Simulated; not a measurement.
How long does r²SCAN take for Si2PH7S?

Si2PH7S (SMILES [SiH3][SiH2]SP) has 11 atoms, and is taken here as neutral and with spin multiplicity 1. A run at the r²SCAN-D4/def2-SVP level (107 basis functions) took 2.2 s, on 2 threads of an Arm Neoverse V2.

Neighbour distances include: P–S 2.08 Å, Si–S 2.19 Å, Si–Si 2.31 Å, P–H 1.39 to 1.40 Å. Single points, run with an electronic-structure code. Each run used 2 threads of an Arm Neoverse V2.

Method     Basis                     Energy (hartree)  HOMO–LUMO gap (eV)  Wall time  Notes
r²SCAN-D4  def2-SVP (107 functions)  −1322.22604       4.79                2.2 s      no search from other starts
HF         STO-3G (43 functions)     −1305.40497       –                   0.18 s

No ratio is drawn from the two times, since the runs differ in settings.

The r²SCAN-D4/def2-SVP run was launched with:
    dft run input.yaml --threads 2 --pin off --max-ram 4350MiB --events-out events.jsonl --progress --plain --runs-dir runs

Times are wall-clock times, each measured once on a host shared with other jobs, which makes it rough. The program was a development build of December 2026, and later builds may differ in speed. Unless noted, its times include a search for a lower state from other starts. The results hold for the settings shown, and need not be converged.
